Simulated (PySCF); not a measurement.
# Timings for C2H5AlCl3NO: B97-2 and PBE0

C2H5AlCl3NO (SMILES CC(N)=[O+][Al-]([Cl])([Cl])[Cl]) has 13 atoms, and is taken here as neutral and with spin multiplicity 1. An NMR calculation at the PBE0/pcSseg-1 level (189 basis functions) finished in 22 s in PySCF, on 1 thread of an Arm Neoverse V2. Every run below took under a minute.

Neighbour distances include: Al–Cl 2.11 to 2.16 Å, Al–O 1.86 Å, C–O 1.26 Å, C–N 1.32 Å. NMR calculations, run with PySCF 2.14.0 (with in-house routines). Settings: pcSseg-1 (189 functions); density fitting. Each run used 1 thread of an Arm Neoverse V2.

| Method | Mean C shielding (ppm) | Mean H shielding (ppm) | HOMO–LUMO gap (eV) | Wall time | Notes |
| --- | --- | --- | --- | --- | --- |
| B97-2 | 82.6 | 27.10 | 6.38 | 23 s |  |
| PBE0 | 80.0 | 26.70 | 8.16 | 22 s | continuum solvent, dimethylsulfoxide |

No cost ratio is given, since the runs differ in settings.

Times are wall-clock times, each measured once on a host shared with other jobs, which makes it rough. Results belong to these settings; their convergence is not shown here.
